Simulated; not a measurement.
# How long does CCSD(T) take for CH4Al2S?

CH4Al2S has 8 atoms, and is taken here as neutral and with spin multiplicity 1. A run at the CCSD(T)/def2-TZVPP level (213 basis functions) took 44 s, on 2 threads of an Intel Xeon Platinum 8259CL (Cascade Lake).

Neighbour distances include: Al–S 2.37 Å, Al–Al 2.38 Å, C–S 1.80 Å, Al–C 1.95 to 2.11 Å. Single points, run with an electronic-structure code. Settings: def2-TZVPP (213 functions). Each run used 2 threads of an Intel Xeon Platinum 8259CL (Cascade Lake).
- PBE-D4: 3.0 s; energy −923.06268 hartree
- r²SCAN-D4: 4.9 s; energy −923.44874 hartree
- B3LYP-D4: 4.2 s; energy −923.62401 hartree
- PBE0-D4: 4.5 s; energy −923.14238 hartree, HOMO–LUMO gap 4.16 eV
- ωB97M-V: 12 s; energy −923.46961 hartree
- CCSD(T) (16 frozen orbitals): 44 s; energy −922.11162 hartree, correlation energy −0.57664 hartree

On like hardware and at like settings, r²SCAN-D4 took about 1.7 times as long as PBE-D4, ωB97M-V about 3.9 times and CCSD(T) about 15 times.

The CCSD(T) run was launched with `dft run in.yaml --threads 2 --pin off --events-out ev --progress --plain --max-ram 4352MiB`.

Times are wall-clock times, each measured once on a host shared with other jobs, which makes it rough. The times of the program are those of a development build of December 2026. Unless noted, its times include a search for a lower state from other starts. The results hold for the settings shown, and need not be converged.
